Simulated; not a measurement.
# HfNH4Cl3 at 2 levels of theory: results, times and hardware

HfNH4Cl3 has 9 atoms, and is taken here as neutral and with spin multiplicity 1. A geometry optimisation at the PBE0/def2-SVP level (120 basis functions) took 51 s, on 4 threads of an Arm Neoverse V2. Every run below took under a minute.

Neighbour distances at the start: Hf–Cl 2.33 to 2.34 Å, Hf–H 1.85 Å, N–H 1.02 to 1.04 Å. No bond of normal length joins HfHCl3 and NH3, which come within 1.87 Å. Geometry optimisation, computed with an electronic-structure code. Settings: def2-SVP (120 functions); core potential. PBE0 took 51 s on 4 threads of an Arm Neoverse V2. Result: energy −1485.03146 hartree, dipole 6.00 D.

Neighbour distances at the start: Hf–Cl 2.36 to 2.37 Å, Hf–H 1.85 Å, N–H 1.01 to 1.03 Å. No bond of normal length joins HfHCl3 and NH3, which come within 1.88 Å. Geometry optimisation, computed with an electronic-structure code. Settings: def2-SVP (120 functions); core potential. HF took 56 s on 2 threads of an Arm Neoverse V1. Result: energy −1482.55668 hartree, dipole 6.56 D.

The PBE0 run was launched with `dft run input.yaml --threads 4 --pin off --max-ram 5120MiB --backend cpu --events-out ev --progress --plain --runs-dir out`.

Each time is the wall time of a single run on a host shared with other jobs, which makes it rough. The program was a development build of December 2026, and later builds may differ in speed. Unless noted, its times include a search for a lower state from other starts. Results belong to these settings; their convergence is not shown here.
